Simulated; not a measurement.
# BSi2H3F at 2 levels of theory: results, times and hardware

BSi2H3F (SMILES F[BH2-][Si+]=[SiH]) has 7 atoms, and is taken here as neutral and with spin multiplicity 2. A run at the r²SCAN-D4/def2-SVP level (79 basis functions) needed 2.6 s, on 1 thread of an Intel Xeon 6975P-C (Granite Rapids). Every run below took under ten seconds.

Neighbour distances include: Si–Si 2.21 Å, B–Si 2.02 Å, B–F 1.43 Å, Si–H 1.51 Å. Single points, computed with an electronic-structure code. Settings: unrestricted. Each run used 1 thread of an Intel Xeon 6975P-C (Granite Rapids).

| Method | Basis | Energy (hartree) | Wall time | Notes |
| --- | --- | --- | --- | --- |
| r²SCAN-D4 | def2-SVP (79 functions) | −704.98463 | 2.6 s | no search from other starts |
| HF | STO-3G (31 functions) | −695.22065 | 0.66 s |  |

No ratio is drawn from the two times, since the runs differ in settings. ⟨S²⟩ of the unrestricted determinant reaches 1.00, against 0.75 for a pure spin state.

The r²SCAN-D4/def2-SVP run was launched with `dft run input.yaml --threads 1 --pin off --max-ram 2610MiB --events-out events.jsonl --progress --plain --runs-dir runs`.

Each time is the wall time of a single run on a shared host, where other jobs can slow it. The program was a development build of December 2026, and later builds may differ in speed. Unless noted, its times include a search for a lower state from other starts. The results hold for the settings shown, and need not be converged.
